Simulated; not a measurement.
# What PBE and r²SCAN cost for CH3Br2In

CH3Br2In has 7 atoms, and is taken here with a charge of −1 and with spin multiplicity 2. A run at the r²SCAN-D3(BJ)-ATM/def2-TZVP level (195 basis functions) took 19 s, on 4 threads of an AMD EPYC 9R45 (Zen 5). Every run below took under a minute.

Neighbour distances: In–Br 2.46 to 2.47 Å, In–C 2.13 Å, C–H 1.09 Å. Single points, run with an electronic-structure code. Settings: core potential. Each one ran with 4 threads of an AMD EPYC 9R45 (Zen 5).

| Method | Basis | Energy (hartree) | Wall time | Notes |
| --- | --- | --- | --- | --- |
| PBE-D3(BJ)-ATM | def2-SVP (119 functions) | −5376.97943 | 1.9 s | unrestricted; density fitting |
| r²SCAN-D3(BJ)-ATM | def2-TZVP (195 functions) | −5378.51838 | 19 s | restricted open-shell |

No cost ratio is given, since the runs differ in settings.

The r²SCAN-D3(BJ)-ATM/def2-TZVP run was launched with `dft run in.yaml --threads 4 --pin off --events-out ev --progress --plain --max-ram 10444MiB`.

Each time is the wall time of a single run on a shared host, where other jobs can slow it. The times of the program are those of a development build of December 2026. Unless noted, its times include a search for a lower state from other starts. The results hold for the settings shown, and need not be converged.
